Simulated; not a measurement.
# Timings for VI: PBE and r²SCAN

The system is a crystal of composition VI. A relaxation of cell and atoms at the r²SCAN level (2 atoms, 16×16×16 k mesh) needed 1.9 min, on 1 thread of an Intel Xeon 6975P-C (Granite Rapids). Every run below took under five minutes.

Starting cell: 2 atoms, space group Fm-3m, edges of 4.301 Å, angles of 60°, 28.13 Å³ per atom. Relaxations of cell and atoms, run with an electronic-structure code. Further output: populations. Settings: a 16×16×16 k mesh; spin-polarised.

| Method | Basis | Relaxed volume (Å³/atom) | Gap (eV) | Net moment (μB) | Wall time | Hardware | Notes |
| --- | --- | --- | --- | --- | --- | --- | --- |
| PBE | PAW, 420 eV | 26.02 | none | 3.91 | 2.8 min | 1 thread, Arm Neoverse N1 |  |
| r²SCAN | PAW, 500 eV | 26.44 | none | 3.98 | 1.9 min | 1 thread, Intel Xeon 6975P-C (Granite Rapids) | also fields on a grid |

No ratio is drawn from the two times, since the runs differ in hardware and settings.

The r²SCAN run was launched with `dft run input.yaml --threads 1 --pin off --max-ram 2560MiB --backend cpu --events-out ev --progress --plain --runs-dir out`.

Times are wall-clock times, each measured once on a host shared with other jobs, which makes it rough. The times of the program are those of a development build of December 2026. With spin, its times can include a search for a lower state. Some runs may not have reached the lowest state. The results hold for the settings shown, and need not be converged.
